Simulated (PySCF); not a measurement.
# Timings for C7H7PSe: WP04 and PBE0

C7H7PSe (SMILES C#CP1(=[Se])C(C)=C1C=C) has 16 atoms, and is taken here as neutral and with spin multiplicity 1. An NMR calculation at the PBE0/pcSseg-1 level (219 basis functions) took 41 s in PySCF, on 1 thread of an Arm Neoverse V2.

Neighbour distances: P–Se 2.08 Å, C–P 1.76 to 1.77 Å, C–C 1.21 to 1.47 Å, C–H 1.08 to 1.10 Å. NMR calculations, run with PySCF 2.14.0 (with in-house routines). Settings: pcSseg-1 (219 functions); density fitting. Hardware for each run: 1 thread of an Arm Neoverse V2.
- PBE0 (continuum solvent, dichloromethane): 41 s; mean C shielding 75.8 ppm, mean H shielding 26.89 ppm, HOMO–LUMO gap 4.83 eV
- WP04: 40 s; mean C shielding 65.9 ppm, mean H shielding 27.63 ppm, HOMO–LUMO gap 3.36 eV

No ratio is drawn from the two times, since the runs differ in settings.

Times are wall-clock times, each measured once on a host shared with other jobs, which makes it rough. Results belong to these settings; their convergence is not shown here.
